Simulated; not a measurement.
# The cost of calculations on Al2H3OF

Al2H3OF has 7 atoms, and is taken here as neutral and with spin multiplicity 1. A run at the CCSD(T)/def2-TZVPP level (188 basis functions) took 2.0 min, on 2 threads of an AMD EPYC 7571. Every run below took under five minutes.

Neighbour distances include: Al–Al 2.74 Å, Al–F 1.66 Å, Al–O 2.11 Å, Al–H 1.64 Å. Single points, run with an electronic-structure code. Settings: def2-TZVPP (188 functions). Each run used 2 threads of an AMD EPYC 7571.
- PBE-D4: 5.5 s; energy −661.41954 hartree
- r²SCAN-D4: 9.5 s; energy −661.72371 hartree
- B3LYP-D4: 7.0 s; energy −661.91906 hartree
- PBE0-D4: 7.5 s; energy −661.45740 hartree, HOMO–LUMO gap 3.08 eV
- ωB97M-V: 21 s; energy −661.77687 hartree
- CCSD(T) (12 frozen orbitals): 2.0 min; energy −660.71128 hartree, correlation energy −0.70406 hartree

On like hardware and at like settings, r²SCAN-D4 took about 1.7 times as long as PBE-D4, ωB97M-V about 3.8 times and CCSD(T) about 22 times.

The CCSD(T) run was launched with `dft run in.yaml --threads 2 --pin off --events-out ev --progress --plain --max-ram 4352MiB`.

Each time is the wall time of a single run on a host shared with other jobs, which makes it rough. The times of the program are those of a development build of December 2026. Unless noted, its times include a search for a lower state from other starts. Results belong to these settings; their convergence is not shown here.
